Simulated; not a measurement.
C3H7FO at 2 levels of theory: results, times and hardware

C3H7FO (SMILES CC[C]([OH2+])F) has 12 atoms, and is taken here with a charge of +1 and with spin multiplicity 2. A run at the r²SCAN-D4/def2-SVP level (105 basis functions) needed 4.8 s, on 2 threads of an Intel Xeon at 2.5 GHz (Skylake/Cascade Lake). Every run below took under ten seconds.

Neighbour distances include: C–F 1.33 Å, C–O 1.46 Å, C–C 1.46 to 1.55 Å, O–H 0.99 Å. Single points, computed with an electronic-structure code. Settings: unrestricted. Each run used 2 threads of an Intel Xeon at 2.5 GHz (Skylake/Cascade Lake).

Method     Basis                     Energy (hartree)  Wall time  Notes
r²SCAN-D4  def2-SVP (105 functions)  −292.84920        4.8 s      no search from other starts
HF         STO-3G (32 functions)     −287.92083        0.61 s

No cost ratio is given, since the runs differ in settings.

The r²SCAN-D4/def2-SVP run was launched with:
    dft run input.yaml --threads 2 --pin off --max-ram 4350MiB --events-out events.jsonl --progress --plain --runs-dir runs

Each time is the wall time of a single run on a shared host, where other jobs can slow it. The program was a development build of December 2026, and later builds may differ in speed. Unless noted, its times include a search for a lower state from other starts. The results hold for the settings shown, and need not be converged.
